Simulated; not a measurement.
GeH4 at 2 levels of theory: results, times and hardware

The system is a crystal of composition GeH4. A run at the r²SCAN level (10 atoms, 5×5×5 k mesh) finished in 17 s, on 1 thread of an Arm Neoverse V2. Every run below took under five minutes.

Starting cell: 10 atoms, space group C2/c, edges of 4.252, 4.662 and 7.453 Å, angles of 98.5°, 73.4° and 117.1°, 12.60 Å³ per atom. Relaxation of the atoms, computed with an electronic-structure code. Further output: DOS, Bader charges, populations and fields on a grid. Settings: plane waves to 420 eV with PAW; a 6×6×6 k mesh; no spin polarisation; started from an earlier run. PBEsol took 76 s on 2 threads of an Intel Xeon Platinum 8488C (Sapphire Rapids). Result: gap 5.44 eV.

Another cell: 10 atoms, space group C2/c, edges of 4.301, 4.716 and 7.539 Å, angles of 98.5°, 73.4° and 117.1°, 13.04 Å³ per atom. Single point with forces, stress and fields on a grid, computed with an electronic-structure code. Settings: plane waves to 500 eV with PAW; a 5×5×5 k mesh; no spin polarisation. r²SCAN took 17 s on 1 thread of an Arm Neoverse V2. Result: gap 5.49 eV, pressure −6.3 GPa, largest force 1.424 eV/Å.

The forces show that the atoms are well away from equilibrium.

The r²SCAN run was launched with:
    dft run input.yaml --threads 1 --pin off --max-ram 2560MiB --backend cpu --events-out ev --progress --plain --runs-dir out

Times are wall-clock times, each measured once on a shared host, where other jobs can slow it. The times of the program are those of a development build of December 2026. Gaps are read on the k mesh, which can miss the band edges. Results belong to these settings; their convergence is not shown here.
